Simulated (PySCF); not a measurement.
# The cost of calculations on C8H8S

C8H8S (SMILES C=Cc1ccccc1S) has 17 atoms, and is taken here as neutral and with spin multiplicity 1. A TDDFT calculation at the PBE0/def2-SVPD level (251 basis functions) took 40 s in PySCF, on 1 thread of an Intel Xeon 6975P-C (Granite Rapids). Every run below took under a minute.

Neighbour distances: C–S 1.77 Å, C–C 1.33 to 1.46 Å, S–H 1.33 Å, C–H 1.08 Å. TDDFT calculations with polarisability, run with PySCF 2.14.0 (with in-house routines). Settings: density fitting. Each run used 1 thread of an Intel Xeon 6975P-C (Granite Rapids).
- BP86 (cc-pVDZ, 170 functions; 6 singlets and 2 triplets): 29 s; lowest singlet excitation 3.77 eV, HOMO–LUMO gap 3.46 eV
- PBE0 (def2-SVPD, 251 functions; 6 singlets and 2 triplets; also fields on a grid): 40 s; lowest singlet excitation 4.34 eV, HOMO–LUMO gap 5.26 eV

No ratio is drawn from the two times, since the runs differ in settings.

Each time is the wall time of a single run on a shared host, where other jobs can slow it. Results belong to these settings; their convergence is not shown here.
